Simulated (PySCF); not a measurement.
# What PBE and B3LYP cost for C2H7AsOSi

C2H7AsOSi (SMILES CC(=O)[SiH2][AsH2]) has 12 atoms, and is taken here as neutral and with spin multiplicity 1. An NMR calculation at the B3LYP/pcSseg-1 level (151 basis functions) finished in 14 s in PySCF, on 1 thread of an Arm Neoverse V1.

Neighbour distances include: Si–As 2.36 Å, Si–C 1.95 Å, C–O 1.21 Å, C–C 1.50 Å. NMR calculations, computed with PySCF 2.14.0 (with in-house routines). Settings: pcSseg-1 (151 functions); density fitting. Hardware for each run: 1 thread of an Arm Neoverse V1.

| Method | Mean C shielding (ppm) | Mean H shielding (ppm) | HOMO–LUMO gap (eV) | Wall time |
| --- | --- | --- | --- | --- |
| OPBE | 53.0 | 28.27 | 3.26 | 20 s |
| PBE | 41.8 | 28.25 | 3.24 | 21 s |
| B3LYP | 39.5 | 28.54 | 5.34 | 14 s |

With matching settings and hardware, B3LYP took about 0.70 times as long as PBE. A ratio under one can come from fewer iterations or a quieter host.

Times are wall-clock times, each measured once on a shared host, where other jobs can slow it. The results hold for the settings shown, and need not be converged.
